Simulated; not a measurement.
The cost of calculations on TlIn2As3

The system is a crystal of composition TlIn2As3. A relaxation of cell and atoms at the r²SCAN level (6 atoms, 6×6×6 k mesh) took 3.0 min, on 1 thread of a virtual AMD Turin (Zen 5). Every run below took under five minutes.

Starting cell: 6 atoms, space group I-4m2, edges of 9.661 Å, angles of 154.3°, 154.3° and 36.6°, 28.15 Å³ per atom. Relaxation of cell and atoms, computed with an electronic-structure code. Settings: plane waves to 500 eV with PAW; a 6×6×6 k mesh; no spin polarisation. r²SCAN took 3.0 min on 1 thread of a virtual AMD Turin (Zen 5). Result: relaxed volume 29.20 Å³/atom, no gap.

Starting cell: 6 atoms, space group I-4m2, edges of 4.416, 4.416 and 9.873 Å, angles of 102.9°, 102.9° and 90°, 30.44 Å³ per atom. Relaxation of cell and atoms, run with an electronic-structure code. Further output: populations. Settings: plane waves to 420 eV with PAW; an 8×8×8 k mesh; no spin polarisation. PBE took 2.6 min on 2 threads of an Arm Neoverse V1. Result: relaxed volume 30.43 Å³/atom, no gap.

The r²SCAN run was launched with:
    dft run input.yaml --threads 1 --pin off --max-ram 2560MiB --backend cpu --events-out ev --progress --plain --runs-dir out

Each time is the wall time of a single run on a host shared with other jobs, which makes it rough. The program was a development build of December 2026, and later builds may differ in speed. The results hold for the settings shown, and need not be converged.
